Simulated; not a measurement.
# How long does CCSD(T) take for C3H3NaZn?

C3H3NaZn (SMILES CC#[C][Zn][Na]) has 8 atoms, and is taken here as neutral and with spin multiplicity 1. A run at the CCSD(T)/def2-SVP level (103 basis functions) finished in 30 s, on 2 threads of an Intel Xeon at 2.5 GHz (Skylake/Cascade Lake). Every run below took under a minute.

Neighbour distances: Na–Zn 2.75 Å, Zn–C 1.94 Å, C–C 1.23 to 1.45 Å, C–H 1.10 Å. Single points, computed with an electronic-structure code. Hardware for each run: 2 threads of an Intel Xeon at 2.5 GHz (Skylake/Cascade Lake).
- PBE0 (def2-TZVPD, 224 functions; also forces): 21 s; energy −2057.30088 hartree, HOMO–LUMO gap 3.48 eV, dipole 6.06 D
- MP2 (def2-TZVPP, 231 functions; 9 frozen orbitals): 17 s; energy −2056.47337 hartree, correlation energy −1.47783 hartree
- CCSD(T) (def2-SVP, 103 functions; 9 frozen orbitals): 30 s; energy −2055.35992 hartree, correlation energy −0.79665 hartree

No ratio to PBE0/def2-TZVPD is drawn for MP2/def2-TZVPP or CCSD(T)/def2-SVP, since the runs differ in settings.

Another geometry was used too. Neighbour distances: Na–Zn 2.58 Å, Zn–C 2.06 Å, C–C 1.21 to 1.46 Å, C–H 1.09 Å. Single point, run with an electronic-structure code. Settings: def2-SVP (103 functions); no search from other starts. r²SCAN-D4 took 3.3 s on 2 threads of an Intel Xeon at 2.5 GHz (Skylake/Cascade Lake). Result: energy −2057.22481 hartree, HOMO–LUMO gap 2.92 eV.

The CCSD(T)/def2-SVP run was launched with `dft run input.yaml --threads 2 --pin off --max-ram 4350MiB --events-out events.jsonl --progress --plain --runs-dir runs`.

Times are wall-clock times, each measured once on a host shared with other jobs, which makes it rough. The times of the program are those of a development build of December 2026. Unless noted, its times include a search for a lower state from other starts. The results hold for the settings shown, and need not be converged.
